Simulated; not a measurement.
CH2GeO at 2 levels of theory: results, times and hardware

CH2GeO (SMILES [CH2]=[Ge]=[O]) has 5 atoms, and is taken here as neutral and with spin multiplicity 1. A run at the r²SCAN-D4/def2-SVP level (70 basis functions) took 2.0 s, on 2 threads of an Intel Xeon at 2.5 GHz (Skylake/Cascade Lake).

Neighbour distances: Ge–O 1.58 Å, Ge–C 1.89 Å, C–H 1.09 Å. Single points, run with an electronic-structure code. Each one ran with 2 threads of an Intel Xeon at 2.5 GHz (Skylake/Cascade Lake).

Method     Basis                    Energy (hartree)  Wall time  Notes
r²SCAN-D4  def2-SVP (70 functions)  −2191.01928       2.0 s      no search from other starts
HF         STO-3G (30 functions)    −2163.98786       0.86 s

No cost ratio is given, since the runs differ in settings.

The r²SCAN-D4/def2-SVP run was launched with:
    dft run input.yaml --threads 2 --pin off --max-ram 4350MiB --events-out events.jsonl --progress --plain --runs-dir runs

Each time is the wall time of a single run on a host shared with other jobs, which makes it rough. The times of the program are those of a development build of December 2026. Unless noted, its times include a search for a lower state from other starts. Results belong to these settings; their convergence is not shown here.
